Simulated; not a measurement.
# The cost of calculations on C2H8BSb

C2H8BSb (SMILES C[B](C)[SbH2]) has 12 atoms, and is taken here as neutral and with spin multiplicity 1. A run at the CCSD(T)/def2-TZVPP level (255 basis functions) needed 3.8 min, on 4 threads of an Arm Neoverse V1. Every run below took under five minutes.

Neighbour distances: B–Sb 2.25 Å, B–C 1.56 Å, Sb–H 1.71 Å, C–H 1.09 to 1.10 Å. Single points, computed with an electronic-structure code. Settings: core potential. Each one ran with 4 threads of an Arm Neoverse V1.

| Method | Basis | Energy (hartree) | Correlation energy (hartree) | HOMO–LUMO gap (eV) | Dipole (D) | Wall time | Notes |
| --- | --- | --- | --- | --- | --- | --- | --- |
| LDA | def2-TZVPP (255 functions) | −344.71490 | – | 3.47 | – | 1.4 s |  |
| BLYP-D4 | def2-TZVPP (255 functions) | −346.05494 | – | 3.57 | – | 2.1 s |  |
| B97M-V | def2-TZVPP (255 functions) | −346.17466 | – | 4.04 | – | 9.5 s |  |
| r²SCAN-D4 | def2-TZVPP (255 functions) | −346.18408 | – | 4.07 | 1.61 | 4.9 s | also forces |
| HSE06-D4 | def2-TZVPP (255 functions) | −346.02284 | – | 4.69 | – | 3.6 s |  |
| PBE0-D4 | def2-TZVPP (255 functions) | −346.03276 | – | 5.45 | – | 3.7 s |  |
| ωB97X-V | def2-TZVPP (255 functions) | −346.11121 | – | 9.75 | – | 9.0 s |  |
| PBE-QIDH | def2-TZVPP (255 functions) | −345.81049 | – | – | – | 7.5 s | 7 frozen orbitals |
| MP2 | def2-QZVPP (493 functions) | −345.45696 | −1.08425 | – | – | 33 s | 7 frozen orbitals |
| RPA@PBE | def2-TZVPP (255 functions) | −345.63695 | −1.31693 | – | – | 7.0 s | 7 frozen orbitals |
| CCSD(T) | def2-TZVPP (255 functions) | −345.25047 | −0.88443 | – | – | 3.8 min | 7 frozen orbitals |

With matching settings and hardware, PBE-QIDH/def2-TZVPP took about 5.6 times as long as LDA/def2-TZVPP, RPA@PBE/def2-TZVPP about 5.2 times and CCSD(T)/def2-TZVPP about 170 times. No ratio to LDA/def2-TZVPP is drawn for r²SCAN-D4/def2-TZVPP or MP2/def2-QZVPP, since the runs differ in settings.

The CCSD(T)/def2-TZVPP run was launched with `dft run in.yaml --threads 4 --pin off --events-out ev --progress --plain --max-ram 10444MiB`.

Times are wall-clock times, each measured once on a host shared with other jobs, which makes it rough. The program was a development build of December 2026, and later builds may differ in speed. Unless noted, its times include a search for a lower state from other starts. The results hold for the settings shown, and need not be converged.
